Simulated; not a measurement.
CuGa16N16 at 3 levels of theory: results, times and hardware

The system is a supercell of composition CuGa16N16 with a charge of −1 per cell. A run at the HSE06 level (33 atoms, 1×1×1 shifted k mesh) took 53 s, on 8 threads of an Arm Neoverse V1, building on an earlier run. Every run below took under a minute.

Cell: 33 atoms, edges of 6.437, 6.437 and 10.487 Å, angles of 90°, 90° and 120°, 11.40 Å³ per atom. Single points with forces, run with an electronic-structure code. Settings: a 1×1×1 shifted k mesh; no spin polarisation. Each one ran with 8 threads of an Arm Neoverse V1.

Method  Basis                         Gap (eV)  Largest force (eV/Å)  Wall time  Notes
PBE     PAW (an earlier set), 550 eV  1.16      0.032                 8.5 s
r²SCAN  PAW (an earlier set), 500 eV  1.40      0.241                 7.7 s
HSE06   PAW (an earlier set), 420 eV  2.04      0.216                 53 s       started from an earlier run; also populations and analysis of states

No ratio to PBE is drawn for r²SCAN or HSE06, since the runs differ in settings. At one k point in this cell, the results of HSE06 may be off.

The HSE06 run was launched with:
    dft run input.yaml --threads 8 --pin off --max-ram 18841MiB --backend cpu --events-out ev --progress --plain --runs-dir out

Times are wall-clock times, each measured once on a shared host, where other jobs can slow it. The program was a development build of December 2026, and later builds may differ in speed. Gaps lie between the cell's highest filled and lowest empty level on the k mesh. The 1×1×1 mesh is coarse, and a denser one would cost more. Results belong to these settings; their convergence is not shown here.
